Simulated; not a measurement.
# What LDA and CCSD(T) cost for C3H6BN

C3H6BN (SMILES BCN=C=C) has 11 atoms, and is taken here as neutral and with spin multiplicity 1. A run at the CCSD(T)/def2-TZVPP level (239 basis functions) took 8.4 min, on 2 threads of an Arm Neoverse V2.

Neighbour distances include: C–N 1.21 to 1.45 Å, C–C 1.31 Å, B–C 1.55 Å, C–H 1.08 to 1.10 Å. Single points, run with an electronic-structure code. Hardware for each run: 2 threads of an Arm Neoverse V2.

| Method | Basis | Energy (hartree) | Correlation energy (hartree) | HOMO–LUMO gap (eV) | Dipole (D) | Wall time | Notes |
| --- | --- | --- | --- | --- | --- | --- | --- |
| LDA | def2-TZVPP (239 functions) | −195.67935 | – | 2.66 | – | 1.5 s |  |
| BLYP-D4 | def2-TZVPP (239 functions) | −197.45690 | – | 2.77 | – | 2.6 s |  |
| B97M-V | def2-TZVPP (239 functions) | −197.52574 | – | 3.37 | – | 11 s |  |
| r²SCAN-D4 | def2-TZVPP (239 functions) | −197.39892 | – | 3.41 | 1.38 | 5.5 s | also forces |
| HSE06-D4 | def2-TZVPP (239 functions) | −197.26475 | – | 4.20 | – | 3.1 s |  |
| PBE0-D4 | def2-TZVPP (239 functions) | −197.27683 | – | 4.99 | – | 2.9 s |  |
| ωB97X-V | def2-TZVPP (239 functions) | −197.45885 | – | 9.49 | – | 9.5 s |  |
| B2PLYP | def2-TZVPP (239 functions) | −197.34269 | – | – | – | 6.5 s | 5 frozen orbitals |
| MP2 | def2-QZVPP (465 functions) | −197.06115 | −0.82687 | – | – | 28 s | 5 frozen orbitals |
| RPA@PBE | def2-TZVPP (239 functions) | −197.46650 | −1.29128 | – | – | 6.5 s | 5 frozen orbitals |
| CCSD(T) | def2-TZVPP (239 functions) | −197.07709 | −0.85163 | – | – | 8.4 min | 5 frozen orbitals |

On like hardware and at like settings, B2PLYP/def2-TZVPP took about 4.3 times as long as LDA/def2-TZVPP, RPA@PBE/def2-TZVPP about 4.3 times and CCSD(T)/def2-TZVPP about 330 times. No ratio to LDA/def2-TZVPP is drawn for r²SCAN-D4/def2-TZVPP or MP2/def2-QZVPP, since the runs differ in settings.

The CCSD(T)/def2-TZVPP run was launched with `dft run in.yaml --threads 2 --pin off --events-out ev --progress --plain --max-ram 4352MiB`.

Times are wall-clock times, each measured once on a host shared with other jobs, which makes it rough. The times of the program are those of a development build of December 2026. Unless noted, its times include a search for a lower state from other starts. The results hold for the settings shown, and need not be converged.
